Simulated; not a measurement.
# CGe2: results and run times by method

CGe2 has 3 atoms, and is taken here with a charge of +1 and with spin multiplicity 4, which need not be its ground state. A run at the CCSDT(Q)/cc-pVTZ level (116 basis functions) took 27 s, on one NVIDIA H100 GPU and 2 threads of an AMD EPYC 7R13 (Zen 3).

Neighbour distances: Ge–C 1.85 Å. Single points, computed with an electronic-structure code. Settings: cc-pVTZ (116 functions); unrestricted.

| Method | Energy (hartree) | Correlation energy (hartree) | Wall time | Hardware | Notes |
| --- | --- | --- | --- | --- | --- |
| PBE | −4191.05764 | – | 5.5 s | 1 × NVIDIA H100 + 2 threads, AMD EPYC 7R13 (Zen 3) |  |
| r²SCAN | −4191.68256 | – | 9.5 s | 1 × NVIDIA H100 + 2 threads, AMD EPYC 7R13 (Zen 3) | also forces |
| HF | −4188.29662 | – | 32 s | 1 thread, AMD EPYC 7R13 (Zen 3) |  |
| B3LYP | −4191.82368 | – | 4.6 s | 1 × NVIDIA H100 + 2 threads, AMD EPYC 7R13 (Zen 3) |  |
| PBE0 | −4191.15724 | – | 3.4 s | 1 × NVIDIA H100 + 2 threads, AMD EPYC 7R13 (Zen 3) | also forces |
| ωB97M-V | −4191.49315 | – | 6.0 s | 1 × NVIDIA H100 + 2 threads, AMD EPYC 7R13 (Zen 3) | also forces |
| B2PLYP | −4190.87303 | – | 4.7 s | 1 × NVIDIA H100 + 2 threads, AMD EPYC 7R13 (Zen 3) | 29 frozen orbitals |
| RPA@PBE | −4188.70389 | −0.50559 | 14 s | 1 × NVIDIA H100 + 2 threads, AMD EPYC 7R13 (Zen 3) | 29 frozen orbitals |
| CCSD(T) | −4188.57217 | −0.27555 | 43 s | 1 × NVIDIA H100 + 2 threads, AMD EPYC 7R13 (Zen 3) | 29 frozen orbitals; also forces |
| CCSDT(Q) | −4188.57485 | −0.27823 | 27 s | 1 × NVIDIA H100 + 2 threads, AMD EPYC 7R13 (Zen 3) | 29 frozen orbitals |

No ratio to PBE is drawn for the higher levels, because of different settings or searches for a lower state. CCSDT(Q) lies 2.68 millihartree below CCSD(T).

The CCSDT(Q) run was launched with `dft run in.yaml --threads 2 --pin off --events-out ev --progress --plain --max-ram 24576MiB --backend cuda --devices 0, --max-vram 18GiB`.

Each time is the wall time of a single run on a host shared with other jobs, which makes it rough. Other jobs may have used the GPU too. The program was a development build of December 2026, and later builds may differ in speed. Unless noted, its times include a search for a lower state from other starts. The results hold for the settings shown, and need not be converged.
